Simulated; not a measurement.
# How long does HSE06 take for MgHf7O15?

The system is a supercell of composition MgHf7O15 with a charge of +1 per cell. A run at the HSE06 level (23 atoms, 1×1×1 shifted k mesh) finished in 40 s, on 8 threads of an Intel Xeon 6975P-C (Granite Rapids), building on an earlier run. Every run below took under a minute.

Cell: 23 atoms, edges of 7.192, 7.352 and 7.330 Å, angles of 58.7°, 60.8° and 60.5°, 11.91 Å³ per atom. Single points with forces, computed with an electronic-structure code. Settings: a 1×1×1 shifted k mesh; spin-polarised; total moment held. Each one ran with 8 threads of an Intel Xeon 6975P-C (Granite Rapids).

| Method | Basis | Gap (eV) | Largest force (eV/Å) | Net moment (μB) | Wall time | Notes |
| --- | --- | --- | --- | --- | --- | --- |
| PBE | PAW (an earlier set), 550 eV | 0.29 | 0.014 | 1.00 | 4.4 s |  |
| r²SCAN | PAW (an earlier set), 500 eV | 0.41 | 0.410 | 1.00 | 6.5 s |  |
| HSE06 | PAW (an earlier set), 420 eV | 1.21 | 1.572 | 1.00 | 40 s | started from an earlier run; also populations, field gradients and analysis of states |

No ratio to PBE is drawn for r²SCAN or HSE06, since the runs differ in settings. At one k point in this cell, the results of HSE06 may be off.

The HSE06 run was launched with `dft run input.yaml --threads 8 --pin off --max-ram 18841MiB --backend cpu --events-out ev --progress --plain --runs-dir out`.

Times are wall-clock times, each measured once on a shared host, where other jobs can slow it. The times of the program are those of a development build of December 2026. With spin, its times can include a search for a lower state. Gaps lie between the cell's highest filled and lowest empty level on the k mesh. The 1×1×1 mesh is coarse, and a denser one would cost more. Results belong to these settings; their convergence is not shown here.
